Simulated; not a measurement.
# How long does CCSD(T) take for C5H4ClFS?

C5H4ClFS (SMILES FCc1csc(Cl)c1) has 12 atoms, and is taken here as neutral and with spin multiplicity 1. A run at the CCSD(T)/def2-SVP level (140 basis functions) needed 26 s, on 4 threads of an Intel Xeon Platinum 8375C (Ice Lake). Every run below took under a minute.

Neighbour distances include: C–Cl 1.73 Å, C–S 1.73 to 1.74 Å, C–F 1.38 Å, C–C 1.37 to 1.50 Å. Single points, computed with an electronic-structure code. Hardware for each run: 4 threads of an Intel Xeon Platinum 8375C (Ice Lake).

| Method | Basis | Energy (hartree) | Correlation energy (hartree) | Wall time | Notes |
| --- | --- | --- | --- | --- | --- |
| MP2 | def2-TZVPP (326 functions) | −1149.65058 | −1.40798 | 14 s | 16 frozen orbitals |
| CCSD(T) | def2-SVP (140 functions) | −1148.80210 | −1.19826 | 26 s | 16 frozen orbitals |

No ratio is drawn from the two times, since the runs differ in settings.

Another geometry was used too. Neighbour distances include: C–Cl 1.71 Å, C–S 1.72 to 1.73 Å, C–F 1.37 Å, C–C 1.36 to 1.50 Å. Single point, run with an electronic-structure code. Settings: def2-SVP (140 functions); no search from other starts. r²SCAN-D4 took 1.3 s on 4 threads of an Intel Xeon Platinum 8375C (Ice Lake). Result: energy −1150.45317 hartree.

The CCSD(T)/def2-SVP run was launched with `dft run input.yaml --threads 4 --pin off --max-ram 7830MiB --events-out events.jsonl --progress --plain --runs-dir runs`.

Each time is the wall time of a single run on a host shared with other jobs, which makes it rough. The program was a development build of December 2026, and later builds may differ in speed. Unless noted, its times include a search for a lower state from other starts. The results hold for the settings shown, and need not be converged.
